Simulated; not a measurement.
# Timings for C2H8AlFSi: PBE, CCSD(T) and more

C2H8AlFSi (SMILES CC[SiH](F)[AlH2]) has 13 atoms, and is taken here as neutral and with spin multiplicity 1. A run at the CCSD(T)/def2-TZVPP level (289 basis functions) took 3.0 min, on 4 threads of an Arm Neoverse V2. Every run below took under five minutes.

Neighbour distances include: Al–Si 2.47 Å, Si–F 1.62 Å, Si–C 1.88 Å, C–C 1.53 Å. Single points, run with an electronic-structure code. Each run used 4 threads of an Arm Neoverse V2.

| Method | Basis | Energy (hartree) | Correlation energy (hartree) | HOMO–LUMO gap (eV) | Dipole (D) | Wall time | Notes |
| --- | --- | --- | --- | --- | --- | --- | --- |
| PBE-D4 | def2-TZVPP (289 functions) | −712.43167 | – | 3.26 | 1.52 | 2.6 s | also forces |
| r²SCAN-D4 | def2-TZVPP (289 functions) | −712.78248 | – | 3.76 | 1.54 | 4.7 s | also forces |
| B3LYP-D4 | def2-TZVPP (289 functions) | −712.99855 | – | 4.76 | 1.54 | 4.8 s | also forces |
| PBE0-D4 | def2-TZVPP (289 functions) | −712.50195 | – | 5.13 | – | 3.1 s |  |
| ωB97X-V | def2-TZVPP (289 functions) | −712.78896 | – | 9.29 | – | 8.5 s |  |
| B2PLYP | def2-TZVPP (289 functions) | −712.55788 | – | – | – | 5.5 s | 13 frozen orbitals |
| MP2 | def2-QZVPP (551 functions) | −711.71844 | −0.86509 | – | – | 23 s | 13 frozen orbitals |
| CCSD(T) | def2-TZVPP (289 functions) | −711.71737 | −0.88885 | – | – | 3.0 min | 13 frozen orbitals |

With matching settings and hardware, r²SCAN-D4/def2-TZVPP took about 1.8 times as long as PBE-D4/def2-TZVPP, and B3LYP-D4/def2-TZVPP about 1.9 times. No ratio to PBE-D4/def2-TZVPP is drawn for the other higher levels, since the runs differ in settings.

The CCSD(T)/def2-TZVPP run was launched with `dft run in.yaml --threads 4 --pin off --events-out ev --progress --plain --max-ram 10444MiB`.

Each time is the wall time of a single run on a host shared with other jobs, which makes it rough. The times of the program are those of a development build of December 2026. Unless noted, its times include a search for a lower state from other starts. The results hold for the settings shown, and need not be converged.
